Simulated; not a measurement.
# The cost of calculations on SiBr2Cl2

SiBr2Cl2 has 5 atoms, and is taken here as neutral and with spin multiplicity 3, which need not be its ground state. A run at the CCSD(T)/def2-SVP level (118 basis functions) took 82 s, on 2 threads of an Arm Neoverse V1.

Neighbour distances: Br–Br 2.93 Å, Si–Br 2.31 Å, Si–Cl 2.06 to 2.07 Å. Single points, computed with an electronic-structure code. Settings: unrestricted. Hardware for each run: 2 threads of an Arm Neoverse V1.

| Method | Basis | Energy (hartree) | Correlation energy (hartree) | Wall time | Notes |
| --- | --- | --- | --- | --- | --- |
| MP2 | def2-TZVPP (222 functions) | −6353.88865 | −1.00983 | 32 s | 33 frozen orbitals |
| CCSD(T) | def2-SVP (118 functions) | −6352.66563 | −0.84183 | 82 s | 33 frozen orbitals |

No cost ratio is given, since the runs differ in settings.

The CCSD(T)/def2-SVP run was launched with `dft run input.yaml --threads 2 --pin off --max-ram 5220MiB --events-out events.jsonl --progress --plain --runs-dir runs`.

Each time is the wall time of a single run on a shared host, where other jobs can slow it. The times of the program are those of a development build of December 2026. Unless noted, its times include a search for a lower state from other starts. Results belong to these settings; their convergence is not shown here.
